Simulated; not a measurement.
# InAlSiH4S at 2 levels of theory: results, times and hardware

InAlSiH4S has 8 atoms, and is taken here as neutral and with spin multiplicity 1. A run at the r²SCAN-D4/def2-SVP level (100 basis functions) needed 2.5 s, on 2 threads of an Arm Neoverse V2. Every run below took under ten seconds.

Neighbour distances include: In–Si 2.96 Å, In–Al 3.16 Å, Si–S 2.05 Å, Al–S 2.35 Å. Single points, run with an electronic-structure code. Hardware for each run: 2 threads of an Arm Neoverse V2.
- r²SCAN-D4 (def2-SVP, 100 functions; no search from other starts; core potential): 2.5 s; energy −1122.32471 hartree, HOMO–LUMO gap 1.76 eV
- HF (STO-3G, 58 functions): 0.54 s; energy −6602.87414 hartree

No ratio is drawn from the two times, since the runs differ in settings.

The r²SCAN-D4/def2-SVP run was launched with `dft run input.yaml --threads 2 --pin off --max-ram 4350MiB --events-out events.jsonl --progress --plain --runs-dir runs`.

Each time is the wall time of a single run on a host shared with other jobs, which makes it rough. The program was a development build of December 2026, and later builds may differ in speed. Unless noted, its times include a search for a lower state from other starts. The results hold for the settings shown, and need not be converged.
